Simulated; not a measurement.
# Timings for C3H2Al: HF and r²SCAN

C3H2Al (SMILES [CH+]=C=[CH][Al]) has 6 atoms, and is taken here with a charge of +1 and with spin multiplicity 1. A run at the r²SCAN-D4/def2-SVP level (70 basis functions) took 1.8 s, on 1 thread of an Arm Neoverse V1. Every run below took under ten seconds.

Neighbour distances: Al–C 1.97 Å, C–C 1.22 to 1.37 Å, C–H 1.06 to 1.11 Å. Single points, computed with an electronic-structure code. Hardware for each run: 1 thread of an Arm Neoverse V1.

| Method | Basis | Energy (hartree) | Wall time | Notes |
| --- | --- | --- | --- | --- |
| r²SCAN-D4 | def2-SVP (70 functions) | −357.24369 | 1.8 s | no search from other starts |
| HF | STO-3G (26 functions) | −352.04102 | 0.14 s |  |

No ratio is drawn from the two times, since the runs differ in settings.

The r²SCAN-D4/def2-SVP run was launched with `dft run input.yaml --threads 1 --pin off --max-ram 2610MiB --events-out events.jsonl --progress --plain --runs-dir runs`.

Times are wall-clock times, each measured once on a shared host, where other jobs can slow it. The program was a development build of December 2026, and later builds may differ in speed. Unless noted, its times include a search for a lower state from other starts. The results hold for the settings shown, and need not be converged.
